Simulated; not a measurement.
# Timings for SnSi2H6: r²SCAN, CCSD(T) and more

SnSi2H6 (SMILES [SiH3][Sn][SiH3]) has 9 atoms, and is taken here as neutral and with spin multiplicity 1. A run at the CCSD(T)/def2-TZVP level (160 basis functions) finished in 39 s, on 2 threads of an Intel Xeon Platinum 8259CL (Cascade Lake).

Neighbour distances: Sn–Si 2.65 Å, Si–H 1.50 Å. Single points, run with an electronic-structure code. Settings: core potential. Each one ran with 2 threads of an Intel Xeon Platinum 8259CL (Cascade Lake).
- PBE0 (def2-TZVPD, 196 functions; also forces): 9.3 s; energy −796.64276 hartree, HOMO–LUMO gap 3.10 eV, dipole 1.28 D
- CCSD(T) (def2-TZVP, 160 functions; 14 frozen orbitals): 39 s; energy −795.32094 hartree, correlation energy −0.61379 hartree

No cost ratio is given, since the runs differ in settings.

Another geometry was used too. Neighbour distances: Sn–Si 2.61 Å, Si–H 1.47 to 1.48 Å. Single point, run with an electronic-structure code. Settings: def2-SVP (92 functions); no search from other starts; core potential. r²SCAN-D4 took 2.7 s on 2 threads of an Intel Xeon Platinum 8259CL (Cascade Lake). Result: energy −796.69426 hartree, HOMO–LUMO gap 1.47 eV.

The CCSD(T)/def2-TZVP run was launched with `dft run input.yaml --threads 2 --pin off --max-ram 4350MiB --events-out events.jsonl --progress --plain --runs-dir runs`.

Times are wall-clock times, each measured once on a shared host, where other jobs can slow it. The times of the program are those of a development build of December 2026. Unless noted, its times include a search for a lower state from other starts. Results belong to these settings; their convergence is not shown here.
